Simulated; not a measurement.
Timings for C3H7BO3: r²SCAN, CCSD(T) and more

C3H7BO3 (SMILES C=COB(O)OC) has 14 atoms, and is taken here as neutral and with spin multiplicity 1. A run at the CCSD(T)/def2-SVP level (133 basis functions) took 22 s, on 4 threads of an Arm Neoverse V2. Every run below took under a minute.

Neighbour distances include: C–O 1.36 to 1.41 Å, B–O 1.36 to 1.38 Å, C–C 1.33 Å, O–H 0.97 Å. Single points, run with an electronic-structure code. Hardware for each run: 4 threads of an Arm Neoverse V2.

Method   Basis                       Energy (hartree)  Correlation energy (hartree)  Wall time  Notes
MP2      def2-TZVPP (315 functions)  −368.52970        −1.29131                      6.3 s      7 frozen orbitals
CCSD(T)  def2-SVP (133 functions)    −367.92098        −1.11461                      22 s       7 frozen orbitals

No cost ratio is given, since the runs differ in settings.

Another geometry was used too. Neighbour distances include: C–O 1.36 to 1.41 Å, B–O 1.35 to 1.37 Å, C–C 1.32 Å, O–H 0.96 Å. Single point, computed with an electronic-structure code. Settings: def2-SVP (133 functions); no search from other starts. r²SCAN-D4 took 1.4 s on 4 threads of an Arm Neoverse V2. Result: energy −368.69606 hartree.

The CCSD(T)/def2-SVP run was launched with:
    dft run input.yaml --threads 4 --pin off --max-ram 7830MiB --events-out events.jsonl --progress --plain --runs-dir runs

Times are wall-clock times, each measured once on a host shared with other jobs, which makes it rough. The program was a development build of December 2026, and later builds may differ in speed. Unless noted, its times include a search for a lower state from other starts. Results belong to these settings; their convergence is not shown here.
